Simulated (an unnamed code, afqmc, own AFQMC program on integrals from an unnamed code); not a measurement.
# Timings for SiHO: PBE and more

SiHO has 3 atoms, and is taken here with a charge of +1 and with spin multiplicity 3, which need not be its ground state.

Neighbour distances: Si–O 1.65 Å, O–H 0.96 Å. Single points, computed with the unnamed code.

| Method | Basis | Energy (hartree) | Correlation energy (hartree) | Wall time | Hardware | Notes |
| --- | --- | --- | --- | --- | --- | --- |
| PBE | cc-pVDZ (37 functions) | −364.65272 | – | 2.2 s | 1 thread, AMD EPYC 7R13 (Zen 3) | unrestricted |
| revPBE | cc-pVDZ (37 functions) | −364.80061 | – | 1.8 s | 1 thread, AMD EPYC 7R13 (Zen 3) | unrestricted |
| r²SCAN | cc-pVDZ (37 functions) | −364.81600 | – | 2.3 s | 1 thread, AMD EPYC 7R13 (Zen 3) | unrestricted |
| HF | cc-pVDZ (37 functions) | −363.99300 | – | 0.53 s | 1 thread, AMD EPYC 7R13 (Zen 3) | unrestricted |
| B3LYP | cc-pVDZ (37 functions) | −364.89238 | – | 1.2 s | 1 thread, AMD EPYC 7R13 (Zen 3) | unrestricted |
| PBE0 | cc-pVDZ (37 functions) | −364.67453 | – | 0.94 s | 1 thread, AMD EPYC 7R13 (Zen 3) | unrestricted |
| ωB97M-V | cc-pVDZ (37 functions) | −364.83164 | – | 4.5 s | 1 thread, AMD EPYC 7R13 (Zen 3) | unrestricted |
| B2PLYP | cc-pVDZ (37 functions) | −364.69292 | – | 2.0 s | 1 thread, AMD EPYC 7R13 (Zen 3) | 6 frozen orbitals; unrestricted |
| RPA@PBE | cc-pVDZ (37 functions) | −364.35188 | −0.38517 | 3.1 s | 1 thread, AMD EPYC 7R13 (Zen 3) | 6 frozen orbitals; unrestricted |
| CCSD(T) | cc-pVDZ (37 functions) | −364.24060 | −0.24760 | 3.4 s | 1 thread, AMD EPYC 7R13 (Zen 3) | 6 frozen orbitals; unrestricted |
| CCSD(T) | def2-QZVPP (157 functions) | −364.38152 | −0.32885 | 34 s | 1 × NVIDIA H100 + 1 thread, AMD EPYC 7R13 (Zen 3) | 6 frozen orbitals; unrestricted |
| CCSDT(Q) | cc-pVDZ (37 functions) | −364.24252 | −0.24952 | 16 s | 1 thread, AMD EPYC 7R13 (Zen 3) | 6 frozen orbitals; unrestricted |
| CCSDTQ | cc-pVDZ (37 functions) | −364.24227 | −0.24927 | 65 s | 1 × NVIDIA H100 + 2 threads, AMD EPYC 7R13 (Zen 3) | 6 frozen orbitals; unrestricted |
| full CI | 6-31G (24 functions) | −364.07390 | – | 4.4 s | 1 × NVIDIA H100 + 2 threads, AMD EPYC 7R13 (Zen 3) | 6 frozen orbitals; restricted open-shell |

No ratio to PBE/cc-pVDZ is drawn for the higher levels, because of different hardware or settings or searches for a lower state. CCSDTQ/cc-pVDZ lies 1.67 millihartree below CCSD(T)/cc-pVDZ.

The geometry is the same as above. Single point, run with afqmc (an in-house AFQMC program). Settings: cc-pVTZ (78 functions); unrestricted; 10 correlated electrons; integrals made beforehand; AFQMC/CISD (phaseless, with the CISD trial state; statistical error 0.26 millihartree). Result: energy −364.34877 hartree.

The AFQMC/CISD/cc-pVTZ run was launched with `afqmc ham --method phaseless --trial cisd --walkers 1200 --populations 20 --least-time 60 --time-step 0.005 --steps-per-block 50 --equilibration-blocks 28 --max-blocks 4000 --target-error 0.00019 --factor-cut 1e-05 --start spin_pure --seed 5683 --release-times 0.24,0.51,0.99,1.62,2.4 --release-step 0.03 --release-every 3 --taylor-order 6`.

Times are wall-clock times, each measured once on a host shared with other jobs, which makes it rough. Other jobs may have used the GPU too. The times of the unnamed code are those of a development build of December 2026. Unless noted, its times include a search for a lower state from other starts. The results hold for the settings shown, and need not be converged.
